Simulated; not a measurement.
What PBE and CCSD(T) cost for C2H3ClSi

C2H3ClSi has 7 atoms, and is taken here with a charge of −1 and with spin multiplicity 2. A run at the CCSD(T)/def2-SVP level (79 basis functions) finished in 16 s, on 1 thread of an Arm Neoverse V2. Every run below took under a minute.

Neighbour distances: Si–C 1.82 to 1.87 Å, C–C 1.35 Å, Si–H 1.50 to 1.51 Å, C–H 1.09 Å. No bond of normal length joins Cl and C2H3Si, which come within 2.26 Å. Single points, run with an electronic-structure code. Settings: def2-SVP (79 functions); unrestricted. Each one ran with 1 thread of an Arm Neoverse V2.

Method   Energy (hartree)  Correlation energy (hartree)  Wall time  Notes
BLYP     −827.27502        –                             3.3 s
PBE      −826.88328        –                             3.3 s
r²SCAN   −827.22612        –                             8.7 s
HF       −825.49591        –                             2.5 s
B3LYP    −827.35551        –                             4.5 s
PBE0-D4  −826.95839        –                             4.8 s
ωB97M-V  −827.23436        –                             22 s
B2PLYP   −826.94815        –                             4.8 s      12 frozen orbitals
MP2      −825.98366        −0.48774                      2.1 s      12 frozen orbitals
RPA@PBE  −826.28296        −0.82696                      4.2 s      12 frozen orbitals
CCSD(T)  −826.04716        −0.55125                      16 s       12 frozen orbitals

No ratio to PBE is drawn for the higher levels, because of different settings or searches for a lower state. MP2 gives 88 % of the correlation energy of CCSD(T).

The CCSD(T) run was launched with:
    dft run input.yaml --threads 1 --pin off --max-ram 3480MiB --events-out events.jsonl --progress --plain --runs-dir runs

Times are wall-clock times, each measured once on a shared host, where other jobs can slow it. The program was a development build of December 2026, and later builds may differ in speed. Unless noted, its times include a search for a lower state from other starts. Results belong to these settings; their convergence is not shown here.
